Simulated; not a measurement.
# B9 at 8 levels of theory: results, times and hardware

B9 has 9 atoms, and is taken here with a charge of −1 and with spin multiplicity 1. A run at the CCSD(T)/def2-SVPD level (180 basis functions) took 13 s, on 4 threads of an AMD EPYC 9R45 (Zen 5), building on an earlier run.

Neighbour distances: B–B 1.56 to 1.97 Å. Single points, computed with an electronic-structure code. Settings: no search from other starts; started from an earlier run. Each run used 4 threads of an AMD EPYC 9R45 (Zen 5).

| Method | Basis | Energy (hartree) | Correlation energy (hartree) | HOMO–LUMO gap (eV) | Wall time | Notes |
| --- | --- | --- | --- | --- | --- | --- |
| PBE-D4 | def2-TZVPD (333 functions) | −223.18862 | – | 1.60 | 2.1 s | also forces |
| r²SCAN-D4 | def2-TZVPD (333 functions) | −223.37606 | – | 1.81 | 2.5 s |  |
| HF | def2-TZVPD (333 functions) | −221.87408 | – | 6.96 | 1.9 s |  |
| CAM-B3LYP-D4 | def2-TZVPD (333 functions) | −223.30390 | – | 5.00 | 3.7 s |  |
| PBE0-D4 | def2-TZVPD (333 functions) | −223.21029 | – | 3.06 | 3.8 s |  |
| PBE-QIDH | def2-TZVPD (333 functions) | −223.14516 | – | – | 5.5 s | 9 frozen orbitals |
| MP2 | def2-TZVPD (333 functions) | −222.81597 | −0.94188 | – | 4.5 s | 9 frozen orbitals |
| CCSD(T) | def2-SVPD (180 functions) | −222.53347 | −0.88680 | – | 13 s | 9 frozen orbitals |

No ratio to PBE-D4/def2-TZVPD is drawn for the higher levels, since the runs differ in settings.

The CCSD(T)/def2-SVPD run was launched with `dft run in.yaml --threads 4 --pin off --events-out ev --progress --plain --max-ram 4787MiB`.

Times are wall-clock times, each measured once on a host shared with other jobs, which makes it rough. The program was a development build of December 2026, and later builds may differ in speed. Results belong to these settings; their convergence is not shown here.
